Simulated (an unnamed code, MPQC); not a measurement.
# C2H2F4: results and run times by method

C2H2F4 has 8 atoms, and is taken here with a charge of −1 and with spin multiplicity 2. A run at the PBE0/def2-TZVPD level (252 basis functions) finished in 35 s in the unnamed code, on 1 thread of an Arm Neoverse N1.

Neighbour distances: C–F 1.34 to 1.37 Å, C–C 1.51 Å, C–H 1.10 Å. Single point, computed with the unnamed code. Settings: def2-TZVPD (252 functions); unrestricted; no search from other starts. PBE0 took 35 s on 1 thread of an Arm Neoverse N1. Result: energy −476.49300 hartree.

Another geometry was used too. Neighbour distances: C–F 1.33 to 1.36 Å, C–C 1.51 Å, C–H 1.09 Å. Single point, computed with MPQC 2.3.1. Settings: STO-2G (32 functions); unrestricted. HF took 0.26 s on 1 thread of an AMD EPYC 7R13 (Zen 3). Result: energy −453.55876 hartree.

The PBE0/def2-TZVPD run was launched with `dft run input.yaml --threads 1 --pin off --max-ram 2610MiB --events-out events.jsonl --progress --plain --runs-dir runs`.

Each time is the wall time of a single run on a shared host, where other jobs can slow it. The times of the unnamed code are those of a development build of December 2026. The results hold for the settings shown, and need not be converged.
